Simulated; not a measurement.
# What PBE and MP2 cost for RhPt5

RhPt5 has 6 atoms, and is taken here with a charge of +1 and with spin multiplicity 1. A run at the MP2/def2-TZVP level (240 basis functions) took 78 s, on 4 threads of an Arm Neoverse V2, building on an earlier run. Every run below took under five minutes.

Neighbour distances: Pt–Pt 2.42 to 2.67 Å, Rh–Pt 2.35 to 2.67 Å. Single points, computed with an electronic-structure code. Settings: def2-TZVP (240 functions); no search from other starts; core potential; started from an earlier run. Each run used 4 threads of an Arm Neoverse V2.

| Method | Energy (hartree) | Correlation energy (hartree) | HOMO–LUMO gap (eV) | Wall time | Notes |
| --- | --- | --- | --- | --- | --- |
| PBE-D4 | −707.41115 | – | – | 10 s | also forces |
| B97M-V | −706.97464 | – | 0.11 | 37 s |  |
| r²SCAN-D4 | −707.40750 | – | 0.01 | 17 s |  |
| PBE0-D4 | −706.98840 | – | 1.56 | 27 s |  |
| r²SCAN0-D4 | −706.93610 | – | 1.70 | 30 s |  |
| r²SCANh-D4 | −707.21362 | – | 0.58 | 28 s |  |
| MP2 | −704.30575 | −2.89934 | – | 78 s | no frozen orbitals |

No ratio to PBE-D4 is drawn for the higher levels, since the runs differ in settings.

The MP2 run was launched with `dft run in.yaml --threads 4 --pin off --events-out ev --progress --plain --max-ram 4787MiB`.

Each time is the wall time of a single run on a shared host, where other jobs can slow it. The times of the program are those of a development build of December 2026. The results hold for the settings shown, and need not be converged.
